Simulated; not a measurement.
# What r²SCAN and CCSD(T) cost for NaGeNClF

NaGeNClF has 5 atoms, and is taken here as neutral and with spin multiplicity 1. A run at the CCSD(T)/def2-SVP level (93 basis functions) needed 17 s, on 1 thread of an Arm Neoverse V1. Every run below took under a minute.

Neighbour distances include: Ge–Cl 2.31 Å, Na–Ge 2.89 Å, Ge–F 1.74 Å, Ge–N 1.68 Å. Single points, computed with an electronic-structure code. Each one ran with 1 thread of an Arm Neoverse V1.
- PBE0 (def2-TZVPD, 212 functions; also forces): 19 s; energy −2853.54818 hartree, HOMO–LUMO gap 4.48 eV, dipole 6.90 D
- MP2 (def2-TZVPP, 184 functions; 17 frozen orbitals): 12 s; energy −2851.79215 hartree, correlation energy −1.08648 hartree
- CCSD(T) (def2-SVP, 93 functions; 17 frozen orbitals): 17 s; energy −2850.78644 hartree, correlation energy −0.76245 hartree

No ratio to PBE0/def2-TZVPD is drawn for MP2/def2-TZVPP or CCSD(T)/def2-SVP, since the runs differ in settings.

Another geometry was used too. Neighbour distances include: Ge–Cl 2.22 Å, Na–Ge 2.81 Å, Ge–F 1.79 Å, Ge–N 1.65 Å. Single point, run with an electronic-structure code. Settings: def2-SVP (93 functions); no search from other starts. r²SCAN-D4 took 4.2 s on 1 thread of an Arm Neoverse V1. Result: energy −2853.41672 hartree.

The CCSD(T)/def2-SVP run was launched with `dft run input.yaml --threads 1 --pin off --max-ram 2610MiB --events-out events.jsonl --progress --plain --runs-dir runs`.

Each time is the wall time of a single run on a host shared with other jobs, which makes it rough. The program was a development build of December 2026, and later builds may differ in speed. Unless noted, its times include a search for a lower state from other starts. The results hold for the settings shown, and need not be converged.
